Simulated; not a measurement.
BiTe2O: results and run times by method

The system is a crystal of composition BiTe2O. A run at the r²SCAN level (8 atoms, 8×8×4 k mesh) needed 68 s, on 1 thread of an Intel Xeon Platinum 8259CL (Cascade Lake).

Cell: 8 atoms, space group P4/nmm, edges of 4.216, 4.216 and 11.424 Å, angles of 90°, 25.38 Å³ per atom. Single points with forces and stress, run with an electronic-structure code. Settings: no spin polarisation. Each run used 1 thread of an Intel Xeon Platinum 8259CL (Cascade Lake).

Method  Basis        k mesh  Gap (eV)  Pressure (GPa)  Largest force (eV/Å)  Wall time
PBE     PAW, 420 eV  6×6×2   none      0.1             0.025                 15 s
r²SCAN  PAW, 500 eV  8×8×4   none      −1.5            0.240                 68 s

No cost ratio is given, since the runs differ in settings.

The r²SCAN run was launched with:
    dft run input.yaml --threads 1 --pin off --max-ram 2560MiB --backend cpu --events-out ev --progress --plain --runs-dir out

Times are wall-clock times, each measured once on a shared host, where other jobs can slow it. The program was a development build of December 2026, and later builds may differ in speed. The results hold for the settings shown, and need not be converged.
